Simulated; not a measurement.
# How long does HSE06 take for In11Se12?

The system is a supercell of composition In11Se12. A run at the HSE06 level (23 atoms, 1×1×1 shifted k mesh) finished in 1.7 min, on 8 threads of an Intel Xeon Platinum 8488C (Sapphire Rapids), building on an earlier run. Every run below took under five minutes.

Cell: 23 atoms, edges of 7.947, 11.921 and 8.447 Å, angles of 76.4°, 76.4° and 60°, 29.00 Å³ per atom. Single points with forces, computed with an electronic-structure code. Settings: a 1×1×1 shifted k mesh; spin-polarised; total moment held.
- PBEsol (plane waves to 550 eV with PAW (an earlier set)): 2.8 s on one NVIDIA H100 GPU and 2 threads of an AMD EPYC 7R13 (Zen 3); gap 0.25 eV, largest force 0.009 eV/Å, net moment 1.00 μB
- r²SCAN (plane waves to 500 eV with PAW (an earlier set)): 5.7 s on one NVIDIA H100 GPU and 2 threads of an AMD EPYC 7R13 (Zen 3); gap 0.46 eV, largest force 0.271 eV/Å, net moment 1.00 μB
- HSE06 (plane waves to 420 eV with PAW (an earlier set); started from an earlier run; also populations, field gradients and analysis of states): 1.7 min on 8 threads of an Intel Xeon Platinum 8488C (Sapphire Rapids); largest force 0.312 eV/Å
- HSE06 (plane waves to 420 eV with PAW (an earlier set); started from an earlier run; also populations, field gradients and analysis of states): 48 s on one NVIDIA H100 GPU and 2 threads of an AMD EPYC 7R13 (Zen 3); largest force 0.312 eV/Å

No ratio to PBEsol is drawn for r²SCAN, HSE06 (CPU) or HSE06 (GPU), since the runs differ in hardware or settings. At one k point in this cell, the results of HSE06 (CPU) and HSE06 (GPU) may be off.

The HSE06 (CPU) run was launched with `dft run input.yaml --threads 8 --pin off --max-ram 19783MiB --backend cpu --events-out ev --progress --plain --runs-dir out`.

Times are wall-clock times, each measured once on a host shared with other jobs, which makes it rough. Other jobs may have used the GPU too. The times of the program are those of a development build of December 2026. With spin, its times can include a search for a lower state. Gaps lie between the cell's highest filled and lowest empty level on the k mesh. The 1×1×1 mesh is coarse, and a denser one would cost more. Results belong to these settings; their convergence is not shown here.
